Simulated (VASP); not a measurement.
# What PBE and r²SCAN cost for C2Sb

The system is a crystal of composition C2Sb. A run at the r²SCAN level (3 atoms, 11×11×11 k mesh) finished in 3.0 min in VASP, with 1 MPI rank on an AMD EPYC 9R45 (Zen 5).

Starting cell: 6 atoms, space group C2/c, edges of 3.901, 3.901 and 5.463 Å, angles of 99.6°, 99.6° and 89.1°, 13.48 Å³ per atom. Relaxation of cell and atoms, run with VASP 6.6.1. Settings: plane waves to 600 eV with PAW (C, Sb); a 10×10×8 k mesh; no spin polarisation. PBE took 18 min with 1 MPI rank on an Intel Xeon. Result: relaxed volume 13.51 Å³/atom, no gap.

Another cell: 3 atoms, space group I4/mmm, edges of 3.746, 3.746 and 4.124 Å, angles of 63°, 63° and 90°, 14.78 Å³ per atom. Single point with forces and stress, computed with VASP 6.6.1. Settings: plane waves to 520 eV with PAW (C, Sb); an 11×11×11 k mesh; no spin polarisation. r²SCAN took 3.0 min with 1 MPI rank on an AMD EPYC 9R45 (Zen 5). Result: no gap, pressure 3.5 GPa, largest force 0.137 eV/Å.

The time of r²SCAN includes a first step with PBE, which took 26 s.

Each step of the r²SCAN run was launched with `mpirun -np 1 vasp_std > vasp.out`.

Times are wall-clock times, each measured once on a host shared with other jobs, which makes it rough. Results belong to these settings; their convergence is not shown here.
